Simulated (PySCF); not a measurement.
# The cost of calculations on C4H10OSi

C4H10OSi (SMILES C1C[SiH2]CCO1) has 16 atoms, and is taken here as neutral and with spin multiplicity 1. An NMR calculation at the PBE0/def2-TZVP level (252 basis functions) took 61 s in PySCF, on 1 thread of an Arm Neoverse N1. Every run below took under five minutes.

Neighbour distances include: Si–C 1.89 to 1.90 Å, C–O 1.41 Å, C–C 1.53 to 1.54 Å, Si–H 1.49 to 1.50 Å. NMR calculations, run with PySCF 2.14.0 (with in-house routines). Settings: density fitting.

| Method | Basis | Mean C shielding (ppm) | Mean H shielding (ppm) | HOMO–LUMO gap (eV) | Wall time | Hardware | Notes |
| --- | --- | --- | --- | --- | --- | --- | --- |
| PBE | pcSseg-1 (159 functions) | 141.1 | 28.37 | 6.02 | 27 s | 1 thread, Arm Neoverse V1 |  |
| PBE0 | def2-TZVP (252 functions) | 149.3 | 28.64 | 8.17 | 61 s | 1 thread, Arm Neoverse N1 | also field gradients |

No ratio is drawn from the two times, since the runs differ in hardware and settings.

Times are wall-clock times, each measured once on a shared host, where other jobs can slow it. The results hold for the settings shown, and need not be converged.
